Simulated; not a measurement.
# What HF and r²SCAN cost for CH6GaSi2

CH6GaSi2 (SMILES C[SiH]=[SiH][GaH+]) has 10 atoms, and is taken here with a charge of +1 and with spin multiplicity 1. A run at the r²SCAN-D4/def2-SVP level (112 basis functions) finished in 6.6 s, on 2 threads of an AMD EPYC (Zen 3). Every run below took under ten seconds.

Neighbour distances include: Ga–Si 2.55 Å, Si–Si 2.38 Å, Si–C 1.91 Å, Ga–H 1.73 Å. Single points, run with an electronic-structure code. Each run used 2 threads of an AMD EPYC (Zen 3).

| Method | Basis | Energy (hartree) | Wall time | Notes |
| --- | --- | --- | --- | --- |
| r²SCAN-D4 | def2-SVP (112 functions) | −2544.68026 | 6.6 s | no search from other starts |
| HF | STO-3G (47 functions) | −2512.71130 | 7.2 s |  |

No ratio is drawn from the two times, since the runs differ in settings. A busy host probably lengthened the run of HF/STO-3G.

The r²SCAN-D4/def2-SVP run was launched with `dft run input.yaml --threads 2 --pin off --max-ram 4350MiB --events-out events.jsonl --progress --plain --runs-dir runs`.

Each time is the wall time of a single run on a host shared with other jobs, which makes it rough. The times of the program are those of a development build of December 2026. Unless noted, its times include a search for a lower state from other starts. Results belong to these settings; their convergence is not shown here.
